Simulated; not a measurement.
What PBE and CCSD(T) cost for CH10N2Si2

CH10N2Si2 (SMILES N[SiH2]C(N)[SiH3]) has 15 atoms, and is taken here as neutral and with spin multiplicity 1. A run at the CCSD(T)/def2-TZVPP level (317 basis functions) took 20 s, on one NVIDIA H100 GPU and 2 threads of an AMD EPYC 7R13 (Zen 3). Every run below took under a minute.

Neighbour distances include: Si–N 1.72 Å, Si–C 1.88 to 1.89 Å, C–N 1.48 Å, Si–H 1.49 Å. Single points, computed with an electronic-structure code. Each run used one NVIDIA H100 GPU and 2 threads of an AMD EPYC 7R13 (Zen 3).

Method     Basis                       Energy (hartree)  Correlation energy (hartree)  HOMO–LUMO gap (eV)  Dipole (D)  Wall time  Notes
PBE-D4     def2-TZVPP (317 functions)  −732.21828        –                             4.76                1.55        6.5 s      also forces
r²SCAN-D4  def2-TZVPP (317 functions)  −732.57013        –                             5.45                1.53        8.5 s      also forces
PBE0-D4    def2-TZVPP (317 functions)  −732.29421        –                             6.91                –           8.5 s
ωB97M-V    def2-TZVPP (317 functions)  −732.58884        –                             10.74               1.46        12 s       also forces
ωB97X-V    def2-TZVPP (317 functions)  −732.57521        –                             11.21               –           12 s
B2PLYP     def2-TZVPP (317 functions)  −732.33737        –                             –                   –           26 s       13 frozen orbitals
MP2        def2-QZVPP (611 functions)  −731.50511        −0.92339                      –                   –           15 s       13 frozen orbitals
CCSD(T)    def2-TZVPP (317 functions)  −731.51453        −0.95875                      –                   –           20 s       13 frozen orbitals

No ratio to PBE-D4/def2-TZVPP is drawn for the higher levels, because of different settings or a GPU on a shared host.

The CCSD(T)/def2-TZVPP run was launched with:
    dft run in.yaml --threads 2 --pin off --events-out ev --progress --plain --max-ram 32768MiB --backend cuda --devices 0, --max-vram 18GiB

Times are wall-clock times, each measured once on a host shared with other jobs, which makes it rough. Other jobs may have used the GPU too. The program was a development build of December 2026, and later builds may differ in speed. Unless noted, its times include a search for a lower state from other starts. Results belong to these settings; their convergence is not shown here.
